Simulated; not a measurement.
# C4H9NO: results and run times by method

C4H9NO (SMILES CC(C)NC=O) has 15 atoms, and is taken here as neutral and with spin multiplicity 1. A run at the CCSD(T)/def2-SVP level (129 basis functions) took 9.0 s, on 4 threads of an Intel Xeon Platinum 8488C (Sapphire Rapids).

Neighbour distances include: C–O 1.21 Å, C–N 1.36 to 1.46 Å, C–C 1.53 Å, N–H 1.02 Å. Single points, computed with an electronic-structure code. Each one ran with 4 threads of an Intel Xeon Platinum 8488C (Sapphire Rapids).
- MP2 (def2-TZVPP, 312 functions; 6 frozen orbitals): 4.5 s; energy −287.27628 hartree, correlation energy −1.12554 hartree
- CCSD(T) (def2-SVP, 129 functions; 6 frozen orbitals): 9.0 s; energy −286.82609 hartree, correlation energy −0.99994 hartree

No ratio is drawn from the two times, since the runs differ in settings.

Another geometry was used too. Neighbour distances include: C–O 1.21 Å, C–N 1.34 to 1.45 Å, C–C 1.53 Å, N–H 1.01 Å. Single point, computed with an electronic-structure code. Settings: def2-SVP (129 functions); no search from other starts. r²SCAN-D4 took 0.86 s on 4 threads of an Intel Xeon Platinum 8488C (Sapphire Rapids). Result: energy −287.45630 hartree.

The CCSD(T)/def2-SVP run was launched with `dft run input.yaml --threads 4 --pin off --max-ram 8700MiB --events-out events.jsonl --progress --plain --runs-dir runs`.

Times are wall-clock times, each measured once on a shared host, where other jobs can slow it. The times of the program are those of a development build of December 2026. Unless noted, its times include a search for a lower state from other starts. The results hold for the settings shown, and need not be converged.
